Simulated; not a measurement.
# Timings for Al13B3N16: PBEsol and r²SCAN

The system is a periodic cell of composition Al13B3N16. A run at the r²SCAN level (96 atoms, 1×1×1 shifted k mesh) finished in 5.3 s, on one NVIDIA H100 GPU and 4 threads of an AMD EPYC 7R13 (Zen 3).

Cell: 96 atoms, space group P1, edges of 9.074, 10.411 and 9.659 Å, angles of 90°, 9.50 Å³ per atom. Single point with forces, populations and analysis of states, run with an electronic-structure code. Settings: plane waves to 500 eV with PAW; a 1×1×1 shifted k mesh; no spin polarisation; symmetry off. r²SCAN took 5.3 s on one NVIDIA H100 GPU and 4 threads of an AMD EPYC 7R13 (Zen 3). Result: gap 5.50 eV, largest force 0.346 eV/Å.

Starting cell: 96 atoms, space group P1, edges of 9.015, 10.410 and 9.671 Å, angles of 90°, 9.45 Å³ per atom. Relaxation of the atoms and part of the cell, computed with an electronic-structure code. Further output: populations and fields on a grid. Settings: plane waves to 420 eV with PAW; a 1×1×1 shifted k mesh; no spin polarisation; symmetry off. PBEsol took 21 s on one NVIDIA H100 GPU and 4 threads of an AMD EPYC 7R13 (Zen 3). Result: relaxed volume 9.50 Å³/atom, gap 4.79 eV.

The r²SCAN run was launched with `dft run in.yaml --threads 4 --pin off --max-ram 38950MiB --runs-dir r --events-out ev --progress --plain --backend cuda --devices 0, --max-vram 37GiB`.

Each time is the wall time of a single run on a shared host, where other jobs can slow it. Other jobs may have used the GPU too. The times of the program are those of a development build of December 2026. Gaps are read on the k mesh, which can miss the band edges. The results hold for the settings shown, and need not be converged.
